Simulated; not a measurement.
# How long does PBE0 take for CHSSn?

CHSSn (SMILES [CH]1=[Sn]=[S+]1) has 4 atoms, and is taken here with a charge of +1 and with spin multiplicity 3, which need not be its ground state. A run at the PBE0/def2-TZVPD level (148 basis functions) needed 5.7 s, on 2 threads of an Arm Neoverse V2. Every run below took under ten seconds.

Neighbour distances: Sn–S 2.55 Å, Sn–C 2.18 Å, C–S 1.62 Å, C–H 1.09 Å. Single point, run with an electronic-structure code. Settings: def2-TZVPD (148 functions); unrestricted; core potential. PBE0 took 5.7 s on 2 threads of an Arm Neoverse V2. Result: energy −650.69251 hartree.

Another geometry was used too. Neighbour distances: Sn–S 2.45 Å, Sn–C 2.64 Å, C–S 1.66 Å, C–H 1.15 Å. Single point, computed with an electronic-structure code. Settings: def2-SVP (63 functions); unrestricted; no search from other starts; core potential. r²SCAN-D4 took 1.7 s on 2 threads of an Arm Neoverse V2. Result: energy −650.68658 hartree.

The PBE0/def2-TZVPD run was launched with `dft run input.yaml --threads 2 --pin off --max-ram 4350MiB --events-out events.jsonl --progress --plain --runs-dir runs`.

Each time is the wall time of a single run on a host shared with other jobs, which makes it rough. The program was a development build of December 2026, and later builds may differ in speed. Unless noted, its times include a search for a lower state from other starts. Results belong to these settings; their convergence is not shown here.
